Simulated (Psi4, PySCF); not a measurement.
# C4H11Ge at 2 levels of theory: results, times and hardware

C4H11Ge (SMILES [CH2][Ge]([CH3])([CH3])[CH3]) has 16 atoms, and is taken here as neutral and with spin multiplicity 2. A run at the M06-2X/def2-TZVP level (238 basis functions) finished in 2.1 min in PySCF, on 1 thread of an Arm Neoverse N1.

Neighbour distances: Ge–C 1.93 to 1.96 Å, C–H 1.10 Å. Single point, run with PySCF 2.14.0 (with in-house routines). Settings: def2-TZVP (238 functions); unrestricted; density fitting. M06-2X took 2.1 min on 1 thread of an Arm Neoverse N1. Result: energy −2235.98397 hartree, dipole 0.12 D.

Another geometry was used too. Neighbour distances: Ge–C 1.96 Å, C–H 1.09 Å. Single point, run with Psi4 1.11. Settings: def2-SVP (143 functions); unrestricted; density fitting; BP86 on 1 thread of an Intel Xeon 6975P-C (Granite Rapids). Result: energy −2235.87273 hartree, dipole 0.88 D.

Each time is the wall time of a single run on a shared host, where other jobs can slow it. Results belong to these settings; their convergence is not shown here.
